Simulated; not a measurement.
# How long does CCSD(T) take for SiNH6O?

SiNH6O (SMILES [NH3+][SiH2]O) has 9 atoms, and is taken here with a charge of +1 and with spin multiplicity 1. A run at the CCSD(T)/def2-TZVPP level (188 basis functions) finished in 5.8 min, on 2 threads of an Arm Neoverse V1. Every run below took under ten minutes.

Neighbour distances include: Si–O 1.64 Å, Si–N 1.87 Å, Si–H 1.50 to 1.55 Å, O–H 0.94 Å. The geometry need not be a minimum. Single points with forces, computed with an electronic-structure code. Settings: def2-TZVPP (188 functions). Each run used 2 threads of an Arm Neoverse V1.

| Method | Energy (hartree) | Correlation energy (hartree) | HOMO–LUMO gap (eV) | Wall time | Notes |
| --- | --- | --- | --- | --- | --- |
| PBE-D4 | −422.65985 | – | – | 2.1 s |  |
| r²SCAN-D4 | −422.86715 | – | – | 3.8 s |  |
| PBE0-D4 | −422.69555 | – | 8.73 | 2.9 s |  |
| ωB97M-V | −422.88514 | – | – | 9.0 s |  |
| CCSD(T) | −422.28415 | −0.63089 | – | 5.8 min | 7 frozen orbitals |

With matching settings and hardware, r²SCAN-D4 took about 1.8 times as long as PBE-D4, ωB97M-V about 4.2 times and CCSD(T) about 160 times.

The CCSD(T) run was launched with `dft run in.yaml --threads 2 --pin off --events-out ev --progress --plain --max-ram 3481MiB`.

Each time is the wall time of a single run on a host shared with other jobs, which makes it rough. The program was a development build of December 2026, and later builds may differ in speed. Unless noted, its times include a search for a lower state from other starts. The results hold for the settings shown, and need not be converged.
